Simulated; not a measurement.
# How long does CCSD(T) take for B2GeH4Cl2?

B2GeH4Cl2 has 9 atoms, and is taken here as neutral and with spin multiplicity 1. A run at the CCSD(T)/def2-SVP level (116 basis functions) finished in 16 s, on 2 threads of an Intel Xeon Platinum 8488C (Sapphire Rapids).

Neighbour distances include: Ge–Cl 2.23 to 2.64 Å, B–Ge 2.35 to 2.39 Å, B–Cl 1.85 Å, B–B 1.69 Å. Single points, computed with an electronic-structure code. Hardware for each run: 2 threads of an Intel Xeon Platinum 8488C (Sapphire Rapids).

| Method | Basis | Energy (hartree) | Correlation energy (hartree) | HOMO–LUMO gap (eV) | Dipole (D) | Wall time | Notes |
| --- | --- | --- | --- | --- | --- | --- | --- |
| PBE0 | def2-TZVPD (256 functions) | −3048.97591 | – | 4.97 | 1.81 | 18 s | also forces |
| MP2 | def2-TZVPP (250 functions) | −3046.99706 | −0.85968 | – | – | 13 s | 21 frozen orbitals |
| CCSD(T) | def2-SVP (116 functions) | −3046.25725 | −0.75545 | – | – | 16 s | 21 frozen orbitals |

No ratio to PBE0/def2-TZVPD is drawn for MP2/def2-TZVPP or CCSD(T)/def2-SVP, since the runs differ in settings.

The CCSD(T)/def2-SVP run was launched with `dft run input.yaml --threads 2 --pin off --max-ram 4350MiB --events-out events.jsonl --progress --plain --runs-dir runs`.

Times are wall-clock times, each measured once on a host shared with other jobs, which makes it rough. The times of the program are those of a development build of December 2026. Unless noted, its times include a search for a lower state from other starts. Results belong to these settings; their convergence is not shown here.
